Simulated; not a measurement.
# Timings for CoB17O26: LDA, HSE06 and more

The system is a supercell of composition CoB17O26. A run at the HSE06 level (44 atoms, 1×1×1 shifted k mesh) took 42 s, on 8 threads of an Arm Neoverse V1, building on an earlier run. Every run below took under a minute.

Cell: 44 atoms, edges of 7.531, 7.531 and 8.366 Å, angles of 90°, 90° and 120°, 9.34 Å³ per atom. Single points with forces, computed with an electronic-structure code. Settings: a 1×1×1 shifted k mesh; no spin polarisation. Each one ran with 8 threads of an Arm Neoverse V1.

| Method | Basis | Gap (eV) | Largest force (eV/Å) | Wall time | Notes |
| --- | --- | --- | --- | --- | --- |
| LDA | PAW (an earlier set), 420 eV | 0.86 | 0.362 | 3.6 s |  |
| r²SCAN | PAW (an earlier set), 500 eV | 1.79 | 0.590 | 6.4 s |  |
| HSE06 | PAW (an earlier set), 420 eV | 4.12 | 0.983 | 42 s | started from an earlier run; also populations and analysis of states |

No ratio to LDA is drawn for r²SCAN or HSE06, since the runs differ in settings. From LDA to HSE06 the gap goes from 0.86 to 4.12 eV.

The HSE06 run was launched with `dft run input.yaml --threads 8 --pin off --max-ram 19783MiB --backend cpu --events-out ev --progress --plain --runs-dir out`.

Times are wall-clock times, each measured once on a shared host, where other jobs can slow it. The program was a development build of December 2026, and later builds may differ in speed. Gaps lie between the cell's highest filled and lowest empty level on the k mesh. The 1×1×1 mesh is coarse, and a denser one would cost more. Results belong to these settings; their convergence is not shown here.
